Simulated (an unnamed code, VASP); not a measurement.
# Timings for ZrPo: PBE, r²SCAN and more

The system is a crystal of composition ZrPo. A run at the r²SCAN level (4 atoms, 10×10×4 k mesh) needed 8.1 min in VASP, with 1 MPI rank on an Intel Xeon Platinum 8488C (Sapphire Rapids).

Cell: 4 atoms, space group P6_3/mmc, edges of 3.824, 3.824 and 8.294 Å, angles of 90°, 90° and 120°, 26.26 Å³ per atom. Single points with forces and stress, run with VASP 6.6.1. Settings: a 10×10×4 k mesh; no spin polarisation.

| Method | Basis | Gap (eV) | Pressure (GPa) | Wall time | Hardware | Notes |
| --- | --- | --- | --- | --- | --- | --- |
| LDA | PAW (Po_d, Zr_sv), 500 eV | none | −5.4 | 52 s | 1 MPI rank, Intel Xeon 6975P-C (Granite Rapids) | also fields on a grid |
| PBE | PAW (Po_d, Zr_sv), 500 eV | none | −0.1 | 50 s | 1 MPI rank, Intel Xeon 6975P-C (Granite Rapids) | also fields on a grid |
| r²SCAN | PAW (Po_d, Zr_sv), 550 eV | none | −0.5 | 8.1 min | 1 MPI rank, Intel Xeon Platinum 8488C (Sapphire Rapids) |  |

No ratio to PBE is drawn for r²SCAN, since the runs differ in hardware and settings. The time of r²SCAN includes a first step with PBE, which took 2.1 min. A busy host probably lengthened the run of r²SCAN.

Starting cell: 4 atoms, space group P6_3/mmc, edges of 3.873, 3.873 and 8.266 Å, angles of 90°, 90° and 120°, 26.84 Å³ per atom. Relaxation at fixed volume, run with the unnamed code. Settings: plane waves to 600 eV with PAW; an 8×8×4 k mesh; no spin polarisation; r²SCAN-D3(BJ)-ATM. Result: no gap.

Each step of the r²SCAN run was launched with `mpirun -np 1 vasp_std > vasp.out`.

Each time is the wall time of a single run on a shared host, where other jobs can slow it. The results hold for the settings shown, and need not be converged.
